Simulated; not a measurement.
# What PBE and r²SCAN cost for Cr2MnSe4

The system is a crystal of composition Cr2MnSe4. A run at the r²SCAN level (7 atoms, 8×6×8 k mesh) needed 11 min, on 2 threads of an Intel Xeon at 2.5 GHz (Skylake/Cascade Lake).

Cell: 7 atoms, space group C2/m, edges of 3.705, 6.414 and 7.124 Å, angles of 116.7°, 105.1° and 90°, 20.67 Å³ per atom. Single points with forces, populations and fields on a grid, run with an electronic-structure code. Settings: plane waves to 500 eV with PAW; an 8×6×8 k mesh; spin-polarised. Each one ran with 2 threads of an Intel Xeon at 2.5 GHz (Skylake/Cascade Lake).

| Method | Gap (eV) | Pressure (GPa) | Largest force (eV/Å) | Net moment (μB) | Wall time | Notes |
| --- | --- | --- | --- | --- | --- | --- |
| PBE | none | – | 0.257 | 1.01 | 3.7 min | started from an earlier run; also DOS |
| r²SCAN | 0.50 | −1.1 | 0.285 | 1.00 | 11 min | also stress and Bader charges |

No cost ratio is given, since the runs differ in settings.

The r²SCAN run was launched with `dft run input.yaml --threads 2 --pin off --max-ram 4096MiB --backend cpu --events-out ev --progress --plain --runs-dir out`.

Each time is the wall time of a single run on a host shared with other jobs, which makes it rough. The times of the program are those of a development build of December 2026. With spin, its times can include a search for a lower state. Gaps are read on the k mesh, which can miss the band edges. Some runs may not have reached the lowest state. Results belong to these settings; their convergence is not shown here.
